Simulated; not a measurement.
# How long does CCSD(T) take for C2H5BrFGa?

C2H5BrFGa (SMILES [CH3][Ga]([F])[CH2]Br) has 10 atoms, and is taken here as neutral and with spin multiplicity 1. A run at the CCSD(T)/def2-SVP level (131 basis functions) took 29 s, on 2 threads of an Intel Xeon Platinum 8259CL (Cascade Lake). Every run below took under a minute.

Neighbour distances: C–Br 1.96 Å, Ga–F 1.77 Å, Ga–C 1.94 to 1.97 Å, C–H 1.10 Å. Single points, run with an electronic-structure code. Each run used 2 threads of an Intel Xeon Platinum 8259CL (Cascade Lake).
- MP2 (def2-TZVPP, 259 functions; 21 frozen orbitals): 11 s; energy −4674.98401 hartree, correlation energy −1.10560 hartree
- CCSD(T) (def2-SVP, 131 functions; 21 frozen orbitals): 29 s; energy −4674.06008 hartree, correlation energy −0.96186 hartree

No cost ratio is given, since the runs differ in settings.

Another geometry was used too. Neighbour distances: C–Br 1.95 Å, Ga–F 1.77 Å, Ga–C 2.04 to 2.06 Å, C–H 1.09 Å. Single point, computed with an electronic-structure code. Settings: def2-SVP (131 functions); no search from other starts. r²SCAN-D4 took 2.6 s on 2 threads of an Intel Xeon Platinum 8259CL (Cascade Lake). Result: energy −4677.31718 hartree, HOMO–LUMO gap 4.91 eV.

The CCSD(T)/def2-SVP run was launched with `dft run input.yaml --threads 2 --pin off --max-ram 5220MiB --events-out events.jsonl --progress --plain --runs-dir runs`.

Times are wall-clock times, each measured once on a host shared with other jobs, which makes it rough. The times of the program are those of a development build of December 2026. Unless noted, its times include a search for a lower state from other starts. Results belong to these settings; their convergence is not shown here.
